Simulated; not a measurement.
# The cost of calculations on GaPH6

GaPH6 has 8 atoms, and is taken here as neutral and with spin multiplicity 1. A run at the CCSD(T)/def2-TZVPP level (174 basis functions) needed 15 s, on 4 threads of an Arm Neoverse V2, building on an earlier run.

Neighbour distances: Ga–P 2.52 Å, Ga–H 1.58 Å, P–H 1.41 Å. Single points, computed with an electronic-structure code. Settings: started from an earlier run. Each one ran with 4 threads of an Arm Neoverse V2.

| Method | Basis | Energy (hartree) | Correlation energy (hartree) | HOMO–LUMO gap (eV) | Dipole (D) | Wall time | Notes |
| --- | --- | --- | --- | --- | --- | --- | --- |
| LDA | def2-TZVP (121 functions) | −2265.43062 | – | 5.61 | – | 0.40 s | no search from other starts |
| PBE-D4 | def2-TZVP (121 functions) | −2269.32668 | – | 5.67 | – | 0.60 s | no search from other starts |
| B97M-V | def2-TZVP (121 functions) | −2269.33814 | – | 6.13 | – | 3.1 s | no search from other starts |
| r²SCAN-D4 | def2-TZVP (121 functions) | −2269.75052 | – | 6.24 | – | 1.4 s | no search from other starts |
| HF | def2-TZVP (121 functions) | −2267.45846 | – | 13.56 | – | 0.40 s | no search from other starts |
| CAM-B3LYP-D4 | def2-TZVP (121 functions) | −2269.91754 | – | 10.07 | – | 0.85 s | no search from other starts |
| PBE0-D4 | def2-TZVP (121 functions) | −2269.40393 | – | 7.79 | 3.94 | 1.0 s | also forces |
| ωB97M-V | def2-TZVP (121 functions) | −2269.63609 | – | 11.64 | – | 2.8 s | no search from other starts |
| B2PLYP | def2-TZVP (121 functions) | −2269.28339 | – | – | – | 1.3 s | 14 frozen orbitals; no search from other starts |
| MP2 | def2-TZVP (121 functions) | −2267.86179 | −0.40330 | – | – | 0.55 s | 14 frozen orbitals; no search from other starts |
| RPA@PBE | def2-TZVP (121 functions) | −2268.13185 | −0.72373 | – | – | 1.1 s | 14 frozen orbitals; no search from other starts |
| CCSD(T) | def2-TZVPP (174 functions) | −2267.93930 | −0.47966 | – | – | 15 s | 14 frozen orbitals; no search from other starts |

No ratio to PBE-D4/def2-TZVP is drawn for the higher levels, because of different settings or a start from an earlier run.

The CCSD(T)/def2-TZVPP run was launched with `dft run in.yaml --threads 4 --pin off --events-out ev --progress --plain --max-ram 3916MiB`.

Times are wall-clock times, each measured once on a shared host, where other jobs can slow it. The program was a development build of December 2026, and later builds may differ in speed. Unless noted, its times include a search for a lower state from other starts. Results belong to these settings; their convergence is not shown here.
